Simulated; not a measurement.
# How long does CCSD(T) take for CH5LiSSi?

CH5LiSSi has 9 atoms, and is taken here as neutral and with spin multiplicity 1. A run at the CCSD(T)/def2-TZVPP level (204 basis functions) finished in 28 s, on 2 threads of an Intel Xeon 6975P-C (Granite Rapids). Every run below took under a minute.

Neighbour distances include: Si–S 2.34 Å, Si–C 1.98 Å, Li–S 2.28 Å, Li–Si 2.42 Å. Single points, computed with an electronic-structure code. Settings: def2-TZVPP (204 functions). Each run used 2 threads of an Intel Xeon 6975P-C (Granite Rapids).

| Method | Energy (hartree) | Correlation energy (hartree) | HOMO–LUMO gap (eV) | Wall time | Notes |
| --- | --- | --- | --- | --- | --- |
| PBE-D4 | −735.99252 | – | – | 2.7 s |  |
| r²SCAN-D4 | −736.30544 | – | – | 4.7 s |  |
| B3LYP-D4 | −736.45170 | – | – | 2.6 s |  |
| PBE0-D4 | −736.06426 | – | 4.37 | 2.5 s |  |
| ωB97M-V | −736.30955 | – | – | 9.5 s |  |
| CCSD(T) | −735.36099 | −0.61012 | – | 28 s | 11 frozen orbitals |

On like hardware and at like settings, r²SCAN-D4 took about 1.8 times as long as PBE-D4, ωB97M-V about 3.6 times and CCSD(T) about 10 times.

The CCSD(T) run was launched with `dft run in.yaml --threads 2 --pin off --events-out ev --progress --plain --max-ram 4352MiB`.

Times are wall-clock times, each measured once on a host shared with other jobs, which makes it rough. The times of the program are those of a development build of December 2026. Unless noted, its times include a search for a lower state from other starts. The results hold for the settings shown, and need not be converged.
